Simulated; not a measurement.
# How long does CCSD(T) take for C2H7BSSi?

C2H7BSSi has 12 atoms, and is taken here as neutral and with spin multiplicity 1. A run at the CCSD(T)/def2-TZVPP level (275 basis functions) needed 1.8 min, on 4 threads of an Intel Xeon Platinum 8488C (Sapphire Rapids).

Neighbour distances include: Si–S 2.25 Å, C–S 1.77 Å, B–S 2.00 Å, B–Si 1.96 Å. Single points, run with an electronic-structure code. Each one ran with 4 threads of an Intel Xeon Platinum 8488C (Sapphire Rapids).

| Method | Basis | Energy (hartree) | Correlation energy (hartree) | HOMO–LUMO gap (eV) | Dipole (D) | Wall time | Notes |
| --- | --- | --- | --- | --- | --- | --- | --- |
| PBE-D4 | def2-TZVPP (275 functions) | −792.51922 | – | 3.93 | 2.16 | 2.5 s | also forces |
| r²SCAN-D4 | def2-TZVPP (275 functions) | −792.86443 | – | 4.31 | 2.20 | 4.3 s | also forces |
| PBE0-D4 | def2-TZVPP (275 functions) | −792.59541 | – | 5.80 | – | 6.0 s |  |
| ωB97M-V | def2-TZVPP (275 functions) | −792.87511 | – | 9.69 | 2.22 | 14 s | also forces |
| ωB97X-V | def2-TZVPP (275 functions) | −792.84474 | – | 10.02 | – | 10 s |  |
| B2PLYP | def2-TZVPP (275 functions) | −792.62659 | – | – | – | 7.5 s | 13 frozen orbitals |
| MP2 | def2-QZVPP (521 functions) | −791.79262 | −0.80044 | – | – | 34 s | 13 frozen orbitals |
| CCSD(T) | def2-TZVPP (275 functions) | −791.81187 | −0.84426 | – | – | 1.8 min | 13 frozen orbitals |

On like hardware and at like settings, r²SCAN-D4/def2-TZVPP took about 1.8 times as long as PBE-D4/def2-TZVPP, and ωB97M-V/def2-TZVPP about 5.7 times. No ratio to PBE-D4/def2-TZVPP is drawn for the other higher levels, since the runs differ in settings.

The CCSD(T)/def2-TZVPP run was launched with `dft run in.yaml --threads 4 --pin off --events-out ev --progress --plain --max-ram 10444MiB`.

Each time is the wall time of a single run on a shared host, where other jobs can slow it. The program was a development build of December 2026, and later builds may differ in speed. Unless noted, its times include a search for a lower state from other starts. Results belong to these settings; their convergence is not shown here.
